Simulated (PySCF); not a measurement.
# C6H6GeOS2: results and run times by method

C6H6GeOS2 (SMILES [GeH3][O]c1cc2sccc2s1) has 16 atoms, and is taken here as neutral and with spin multiplicity 1. An NMR calculation at the PBE0/pcSseg-1 level (238 basis functions) needed 3.2 min in PySCF, on 1 thread of an Intel Xeon at 2.5 GHz. Every run below took under five minutes.

Neighbour distances include: Ge–O 1.81 Å, C–S 1.73 to 1.77 Å, C–O 1.33 Å, C–C 1.37 to 1.42 Å. NMR calculations, computed with PySCF 2.14.0 (with in-house routines). Settings: pcSseg-1 (238 functions); density fitting. Each one ran with 1 thread of an Intel Xeon at 2.5 GHz.

| Method | Mean C shielding (ppm) | Mean H shielding (ppm) | HOMO–LUMO gap (eV) | Wall time | Notes |
| --- | --- | --- | --- | --- | --- |
| PBE0 | 50.8 | 25.17 | 5.15 | 3.2 min | also field gradients and fields on a grid |
| ωB97X-D | 48.9 | 25.31 | 8.57 | 3.1 min |  |

No ratio is drawn from the two times, since the runs differ in settings.

Times are wall-clock times, each measured once on a host shared with other jobs, which makes it rough. The results hold for the settings shown, and need not be converged.
